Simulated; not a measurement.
# CH2ClSi2: results and run times by method

CH2ClSi2 (SMILES [SiH]=C=[SiH]Cl) has 6 atoms, and is taken here as neutral and with spin multiplicity 2. A run at the r²SCAN-D4/def2-SVP level (78 basis functions) took 5.4 s, on 1 thread of an Arm Neoverse V1. Every run below took under ten seconds.

Neighbour distances: Si–Cl 2.07 Å, Si–C 1.75 to 1.76 Å, Si–H 1.45 to 1.47 Å. Single points, computed with an electronic-structure code. Settings: unrestricted. Hardware for each run: 1 thread of an Arm Neoverse V1.
- r²SCAN-D4 (def2-SVP, 78 functions; no search from other starts): 5.4 s; energy −1077.92974 hartree
- HF (STO-3G, 34 functions): 0.97 s; energy −1064.21446 hartree

No cost ratio is given, since the runs differ in settings. ⟨S²⟩ of the unrestricted determinant reaches 2.09, against 0.75 for a pure spin state.

The r²SCAN-D4/def2-SVP run was launched with `dft run input.yaml --threads 1 --pin off --max-ram 2610MiB --events-out events.jsonl --progress --plain --runs-dir runs`.

Times are wall-clock times, each measured once on a host shared with other jobs, which makes it rough. The times of the program are those of a development build of December 2026. Unless noted, its times include a search for a lower state from other starts. Results belong to these settings; their convergence is not shown here.
